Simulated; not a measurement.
# C5H9BN2 at 2 levels of theory: results, times and hardware

C5H9BN2 (SMILES C#CC1(NBN)CC1) has 17 atoms, and is taken here as neutral and with spin multiplicity 1. A run at the r²SCAN-D4/def2-SVP level (157 basis functions) took 2.1 s, on 4 threads of an Arm Neoverse V1.

Neighbour distances include: C–N 1.43 Å, C–C 1.20 to 1.52 Å, B–N 1.40 to 1.41 Å, N–H 1.00 to 1.01 Å. Single points, computed with an electronic-structure code. Each run used 4 threads of an Arm Neoverse V1.
- r²SCAN-D4 (def2-SVP, 157 functions; no search from other starts): 2.1 s; energy −329.83463 hartree
- HF (STO-3G, 49 functions): 0.22 s; energy −324.07861 hartree

No cost ratio is given, since the runs differ in settings.

The r²SCAN-D4/def2-SVP run was launched with `dft run input.yaml --threads 4 --pin off --max-ram 7830MiB --events-out events.jsonl --progress --plain --runs-dir runs`.

Times are wall-clock times, each measured once on a host shared with other jobs, which makes it rough. The program was a development build of December 2026, and later builds may differ in speed. Unless noted, its times include a search for a lower state from other starts. Results belong to these settings; their convergence is not shown here.
